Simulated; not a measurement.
How long does CCSD(T) take for NbN2H3Cl2?

NbN2H3Cl2 (SMILES [NH]=[Nb]([NH2])([Cl])[Cl]) has 8 atoms, and is taken here as neutral and with spin multiplicity 3, which need not be its ground state. A run at the CCSD(T)/def2-SVP level (110 basis functions) needed 1.7 min, on 2 threads of an Arm Neoverse V1.

Neighbour distances: Nb–Cl 2.34 to 2.35 Å, Nb–N 1.84 to 1.99 Å, N–H 1.02 Å. Single points, computed with an electronic-structure code. Settings: unrestricted; core potential. Hardware for each run: 2 threads of an Arm Neoverse V1.

Method   Basis                       Energy (hartree)  Correlation energy (hartree)  Wall time  Notes
MP2      def2-TZVPP (244 functions)  −1087.42085       −1.19701                      52 s       12 frozen orbitals
CCSD(T)  def2-SVP (110 functions)    −1086.69980       −0.94320                      1.7 min    12 frozen orbitals

No cost ratio is given, since the runs differ in settings.

Another geometry was used too. Neighbour distances: Nb–Cl 2.32 Å, Nb–N 1.73 to 1.94 Å, N–H 1.02 Å. Single point, computed with an electronic-structure code. Settings: def2-TZVPD (233 functions); unrestricted; core potential. PBE0 took 88 s on 2 threads of an Arm Neoverse V2. Result: energy −1088.38605 hartree.

Another geometry was used too. Neighbour distances: Nb–Cl 2.22 to 2.37 Å, Nb–N 1.81 to 1.94 Å, N–H 1.02 Å. Single point, run with an electronic-structure code. Settings: def2-SVP (110 functions); unrestricted; no search from other starts; core potential. r²SCAN-D4 took 7.8 s on 2 threads of an Arm Neoverse V2. Result: energy −1088.30691 hartree.

The CCSD(T)/def2-SVP run was launched with:
    dft run input.yaml --threads 2 --pin off --max-ram 5220MiB --events-out events.jsonl --progress --plain --runs-dir runs

Each time is the wall time of a single run on a shared host, where other jobs can slow it. The program was a development build of December 2026, and later builds may differ in speed. Unless noted, its times include a search for a lower state from other starts. The results hold for the settings shown, and need not be converged.
